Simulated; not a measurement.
# The cost of calculations on CHIO

CHIO (SMILES O[C]I) has 4 atoms, and is taken here as neutral and with spin multiplicity 3, which need not be its ground state. A run at the CCSD(T)/def2-TZVPP level (126 basis functions) needed 1.9 min, on 1 thread of an Arm Neoverse V2. Every run below took under five minutes.

Neighbour distances: C–I 2.07 Å, C–O 1.31 Å, O–H 0.98 Å. Single points, computed with an electronic-structure code. Settings: unrestricted. Each run used 1 thread of an Arm Neoverse V2.
- r²SCAN-D4 (def2-SVP, 59 functions; no search from other starts; core potential): 2.0 s; energy −411.46722 hartree
- HF (STO-3G, 38 functions): 0.38 s; energy −6962.41068 hartree

No cost ratio is given, since the runs differ in settings.

Another geometry was used too. Neighbour distances: C–I 2.10 Å, C–O 1.31 Å, O–H 0.97 Å. Single point, run with an electronic-structure code. Settings: def2-TZVPP (126 functions); unrestricted; core potential. CCSD(T) (6 frozen orbitals) took 1.9 min on 1 thread of an Arm Neoverse V2. Result: energy −410.76556 hartree, correlation energy −0.85044 hartree.

The CCSD(T)/def2-TZVPP run was launched with `dft run input.yaml --threads 1 --pin off --max-ram 2610MiB --events-out events.jsonl --progress --plain --runs-dir runs`.

Each time is the wall time of a single run on a shared host, where other jobs can slow it. The times of the program are those of a development build of December 2026. Unless noted, its times include a search for a lower state from other starts. Results belong to these settings; their convergence is not shown here.
